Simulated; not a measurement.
# Timings for C5H6O2S2: r²SCAN and PBE0

C5H6O2S2 (SMILES COc1sc(=O)sc1C) has 15 atoms, and is taken here as neutral and with spin multiplicity 3, which need not be its ground state. A run at the PBE0/def2-SVPD level (248 basis functions) finished in 95 s, on 4 threads of an Arm Neoverse V1.

Neighbour distances: C–S 1.76 to 1.82 Å, C–O 1.21 to 1.43 Å, C–C 1.37 to 1.50 Å, C–H 1.11 Å. Single point, run with an electronic-structure code. Settings: def2-SVPD (248 functions); unrestricted. PBE0 took 95 s on 4 threads of an Arm Neoverse V1. Result: energy −1139.69059 hartree.

Another geometry was used too. Neighbour distances: C–S 1.76 to 1.78 Å, C–O 1.19 to 1.41 Å, C–C 1.34 to 1.49 Å, C–H 1.09 Å. Single point, computed with an electronic-structure code. Settings: def2-SVP (164 functions); unrestricted; no search from other starts. r²SCAN-D4 took 14 s on 4 threads of an Arm Neoverse V1. Result: energy −1140.08530 hartree.

The PBE0/def2-SVPD run was launched with `dft run input.yaml --threads 4 --pin off --max-ram 7830MiB --events-out events.jsonl --progress --plain --runs-dir runs`.

Each time is the wall time of a single run on a host shared with other jobs, which makes it rough. The program was a development build of December 2026, and later builds may differ in speed. Unless noted, its times include a search for a lower state from other starts. Results belong to these settings; their convergence is not shown here.
